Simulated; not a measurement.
# Timings for AlBSiH2: PBE, CCSD(T) and more

AlBSiH2 has 5 atoms, and is taken here as neutral and with spin multiplicity 1. A run at the CCSD(T)/def2-TZVPP level (143 basis functions) finished in 11 s, on 2 threads of an Arm Neoverse V1. Every run below took under a minute.

Neighbour distances include: Al–Si 2.22 Å, B–Si 1.99 Å, Al–B 2.02 Å, Si–H 1.50 Å. Single points, run with an electronic-structure code. Settings: def2-TZVPP (143 functions). Each run used 2 threads of an Arm Neoverse V1.

| Method | Energy (hartree) | Correlation energy (hartree) | HOMO–LUMO gap (eV) | Wall time | Notes |
| --- | --- | --- | --- | --- | --- |
| PBE-D4 | −557.56379 | – | – | 1.4 s |  |
| r²SCAN-D4 | −557.80830 | – | – | 3.0 s |  |
| B3LYP-D4 | −557.92970 | – | – | 2.4 s |  |
| PBE0-D4 | −557.60868 | – | 2.72 | 2.4 s |  |
| ωB97M-V | −557.81917 | – | – | 8.0 s |  |
| CCSD(T) | −556.92333 | −0.34872 | – | 11 s | 11 frozen orbitals |

At the same numerical settings on the same kind of machine, r²SCAN-D4 took about 2.2 times as long as PBE-D4, ωB97M-V about 5.9 times and CCSD(T) about 7.8 times.

The CCSD(T) run was launched with `dft run in.yaml --threads 2 --pin off --events-out ev --progress --plain --max-ram 4352MiB`.

Times are wall-clock times, each measured once on a host shared with other jobs, which makes it rough. The times of the program are those of a development build of December 2026. Unless noted, its times include a search for a lower state from other starts. The results hold for the settings shown, and need not be converged.
